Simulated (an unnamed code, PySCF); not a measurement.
C3H11NOSi at 4 levels of theory: results, times and hardware

C3H11NOSi (SMILES CC(C)O[SiH2]N) has 17 atoms, and is taken here as neutral and with spin multiplicity 1. A run at the CCSD(T)/def2-SVP level (143 basis functions) finished in 26 s in the unnamed code, on 4 threads of an Arm Neoverse V1.

Neighbour distances include: Si–O 1.67 Å, Si–N 1.72 Å, C–O 1.41 Å, C–C 1.52 Å. Single points, computed with the unnamed code. Hardware for each run: 4 threads of an Arm Neoverse V1.

Method   Basis                       Energy (hartree)  Correlation energy (hartree)  Wall time  Notes
MP2      def2-TZVPP (351 functions)  −539.55223        −1.10576                      8.7 s      10 frozen orbitals
CCSD(T)  def2-SVP (143 functions)    −539.03298        −0.98562                      26 s       10 frozen orbitals

No cost ratio is given, since the runs differ in settings.

Neighbour distances include: Si–O 1.67 Å, Si–N 1.72 Å, C–O 1.41 Å, C–C 1.52 Å. TDDFT calculation with polarisability, run with PySCF 2.14.0 (with in-house routines). Settings: def2-SVPD (215 functions); density fitting; continuum solvent, chloroform; ωB97X-D (6 singlets) on 1 thread of an Arm Neoverse N1. Result: lowest singlet excitation 7.09 eV, HOMO–LUMO gap 11.75 eV.

Another geometry was used too. Neighbour distances include: Si–O 1.62 Å, Si–N 1.72 Å, C–O 1.40 Å, C–C 1.53 Å. Single point, computed with the unnamed code. Settings: def2-SVP (143 functions); no search from other starts. r²SCAN-D4 took 2.0 s on 4 threads of an Arm Neoverse V1. Result: energy −540.01450 hartree.

The CCSD(T)/def2-SVP run was launched with:
    dft run input.yaml --threads 4 --pin off --max-ram 7830MiB --events-out events.jsonl --progress --plain --runs-dir runs

Each time is the wall time of a single run on a shared host, where other jobs can slow it. The unnamed code was a development build of December 2026, and later builds may differ in speed. Unless noted, its times include a search for a lower state from other starts. Results belong to these settings; their convergence is not shown here.
